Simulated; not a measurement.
# Sn9N at 4 levels of theory: results, times and hardware

Sn9N has 10 atoms, and is taken here with a charge of +1 and with spin multiplicity 1. A run at the MP2/def2-SVP level (248 basis functions) finished in 36 s, on 4 threads of an Arm Neoverse V2, building on an earlier run.

Neighbour distances: Sn–Sn 3.01 to 3.21 Å, Sn–N 2.27 Å. Single points, run with an electronic-structure code. Settings: def2-SVP (248 functions); no search from other starts; core potential; started from an earlier run. Each one ran with 4 threads of an Arm Neoverse V2.

| Method | Energy (hartree) | Correlation energy (hartree) | HOMO–LUMO gap (eV) | Wall time | Notes |
| --- | --- | --- | --- | --- | --- |
| PBE-D4 | −1983.55511 | – | 0.83 | 9.0 s |  |
| r²SCAN-D4 | −1984.25129 | – | 0.90 | 21 s |  |
| PBE0-D4 | −1983.57314 | – | 1.86 | 33 s | also forces |
| MP2 | −1975.76072 | −1.25848 | – | 36 s | 37 frozen orbitals |

No ratio to PBE-D4 is drawn for r²SCAN-D4, PBE0-D4 or MP2, because of different settings or a start from an earlier run.

The MP2 run was launched with `dft run in.yaml --threads 4 --pin off --events-out ev --progress --plain --max-ram 6963MiB`.

Each time is the wall time of a single run on a host shared with other jobs, which makes it rough. The times of the program are those of a development build of December 2026. The results hold for the settings shown, and need not be converged.
